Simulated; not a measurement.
# The cost of calculations on CH4Cl3Ga

CH4Cl3Ga has 9 atoms, and is taken here as neutral and with spin multiplicity 1. A run at the CCSD(T)/def2-TZVPP level (261 basis functions) needed 2.3 min, on 8 threads of an Arm Neoverse V2. Every run below took under five minutes.

Neighbour distances include: Ga–Cl 2.13 to 2.41 Å, Ga–C 2.07 Å, Ga–H 1.91 Å, Cl–H 1.52 Å. The geometry comes from a search for a transition state. Single points, computed with an electronic-structure code. Each run used 8 threads of an Arm Neoverse V2.

| Method | Basis | Energy (hartree) | Correlation energy (hartree) | HOMO–LUMO gap (eV) | Wall time | Notes |
| --- | --- | --- | --- | --- | --- | --- |
| BLYP-D4 | def2-TZVPP (261 functions) | −3346.17646 | – | – | 1.4 s |  |
| PBE-D4 | def2-TZVPP (261 functions) | −3345.22677 | – | – | 1.4 s |  |
| B97M-V | def2-TZVPP (261 functions) | −3345.40448 | – | – | 6.5 s |  |
| r²SCAN-D4 | def2-TZVPP (261 functions) | −3346.01281 | – | – | 3.1 s |  |
| HF | STO-3G (54 functions) | −3304.42901 | – | – | 0.15 s |  |
| B3LYP-D4 | def2-TZVPP (261 functions) | −3346.23913 | – | – | 2.2 s |  |
| PBE0-D4 | def2-TZVPP (261 functions) | −3345.38367 | – | 7.67 | 2.7 s |  |
| ωB97M-V | def2-TZVPP (261 functions) | −3345.92868 | – | – | 6.5 s |  |
| B2PLYP | def2-TZVPP (261 functions) | −3345.33291 | – | – | 3.7 s | 25 frozen orbitals |
| MP2 | def2-QZVPP (476 functions) | −3343.49136 | −1.32361 | – | 14 s | 25 frozen orbitals |
| RPA@PBE | def2-TZVPP (261 functions) | −3343.63099 | −1.62055 | – | 3.1 s | 25 frozen orbitals |
| CCSD(T) | def2-TZVPP (261 functions) | −3343.19017 | −1.10190 | – | 2.3 min | 25 frozen orbitals |

At the same numerical settings on the same kind of machine, B2PLYP/def2-TZVPP took about 2.6 times as long as PBE-D4/def2-TZVPP, RPA@PBE/def2-TZVPP about 2.1 times and CCSD(T)/def2-TZVPP about 93 times. No ratio to PBE-D4/def2-TZVPP is drawn for MP2/def2-QZVPP, since the runs differ in settings.

The CCSD(T)/def2-TZVPP run was launched with `dft run in.yaml --threads 8 --pin off --events-out ev --progress --plain --max-ram 19148MiB`.

Times are wall-clock times, each measured once on a host shared with other jobs, which makes it rough. The times of the program are those of a development build of December 2026. Unless noted, its times include a search for a lower state from other starts. The results hold for the settings shown, and need not be converged.
